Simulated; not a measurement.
# GaF3: results and run times by method

GaF3 has 4 atoms, and is taken here with a charge of −1 and with spin multiplicity 2. A run at the PBE0-D4/def2-TZVPD level (174 basis functions) took 4.8 s, on 4 threads of an Arm Neoverse V1, building on an earlier run.

Neighbour distances: Ga–F 1.75 Å. Single points, run with an electronic-structure code. Settings: def2-TZVPD (174 functions); unrestricted; no search from other starts; started from an earlier run. Each run used 4 threads of an Arm Neoverse V1.
- PBE-D4: 3.3 s; energy −2224.10928 hartree
- r²SCAN-D4: 7.5 s; energy −2224.54387 hartree
- PBE0-D4: 4.8 s; energy −2224.13560 hartree

No ratio to PBE-D4 is drawn for r²SCAN-D4 or PBE0-D4, because of a start from an earlier run. The highest filled level lies above zero in at least one run, where the extra charge is then held only by the finite basis.

The PBE0-D4 run was launched with `dft run in.yaml --threads 4 --pin off --events-out ev --progress --plain --max-ram 3916MiB`.

Each time is the wall time of a single run on a shared host, where other jobs can slow it. The program was a development build of December 2026, and later builds may differ in speed. The results hold for the settings shown, and need not be converged.
